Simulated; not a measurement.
The cost of calculations on C5H7FN2

C5H7FN2 (SMILES Cc1ncc(CF)[nH]1) has 15 atoms, and is taken here as neutral and with spin multiplicity 1. A run at the CCSD(T)/def2-SVP level (147 basis functions) took 65 s, on 2 threads of an Intel Xeon Platinum 8375C (Ice Lake). Every run below took under five minutes.

Neighbour distances include: C–F 1.38 Å, C–N 1.31 to 1.38 Å, C–C 1.38 to 1.49 Å, N–H 1.01 Å. Single points, run with an electronic-structure code. Each run used 2 threads of an Intel Xeon Platinum 8375C (Ice Lake).

Method   Basis                       Energy (hartree)  Correlation energy (hartree)  Wall time  Notes
MP2      def2-TZVPP (346 functions)  −403.36828        −1.46286                      15 s       8 frozen orbitals
CCSD(T)  def2-SVP (147 functions)    −402.70997        −1.26680                      65 s       8 frozen orbitals

No ratio is drawn from the two times, since the runs differ in settings.

Another geometry was used too. Neighbour distances include: C–F 1.38 Å, C–N 1.31 to 1.37 Å, C–C 1.37 to 1.49 Å, N–H 1.01 Å. Single point, run with an electronic-structure code. Settings: def2-SVP (147 functions); no search from other starts. r²SCAN-D4 took 3.3 s on 2 threads of an Intel Xeon Platinum 8375C (Ice Lake). Result: energy −403.57174 hartree, HOMO–LUMO gap 5.45 eV.

The CCSD(T)/def2-SVP run was launched with:
    dft run input.yaml --threads 2 --pin off --max-ram 5220MiB --events-out events.jsonl --progress --plain --runs-dir runs

Times are wall-clock times, each measured once on a shared host, where other jobs can slow it. The times of the program are those of a development build of December 2026. Unless noted, its times include a search for a lower state from other starts. Results belong to these settings; their convergence is not shown here.
